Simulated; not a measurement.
# What PBEsol and r²SCAN cost for KAg2

The system is a crystal of composition KAg2. A relaxation of cell and atoms at the r²SCAN level (6 atoms, 8×8×8 k mesh) finished in 85 s, on 1 thread of an Arm Neoverse V1. Every run below took under five minutes.

Starting cell: 6 atoms, space group Fd-3m, edges of 5.909 Å, angles of 60°, 24.31 Å³ per atom. Relaxation of cell and atoms, computed with an electronic-structure code. Settings: plane waves to 500 eV with PAW; an 8×8×8 k mesh; no spin polarisation. r²SCAN took 85 s on 1 thread of an Arm Neoverse V1. Result: relaxed volume 23.90 Å³/atom, no gap.

Starting cell: 6 atoms, space group Fd-3m, edges of 5.859 Å, angles of 60°, 23.70 Å³ per atom. Relaxation of cell and atoms, computed with an electronic-structure code. Settings: plane waves to 420 eV with PAW; an 8×8×8 k mesh; no spin polarisation. PBEsol took 44 s on 1 thread of an Arm Neoverse V2. Result: relaxed volume 22.91 Å³/atom, no gap.

The r²SCAN run was launched with `dft run input.yaml --threads 1 --pin off --max-ram 2560MiB --backend cpu --events-out ev --progress --plain --runs-dir out`.

Times are wall-clock times, each measured once on a host shared with other jobs, which makes it rough. The times of the program are those of a development build of December 2026. Results belong to these settings; their convergence is not shown here.
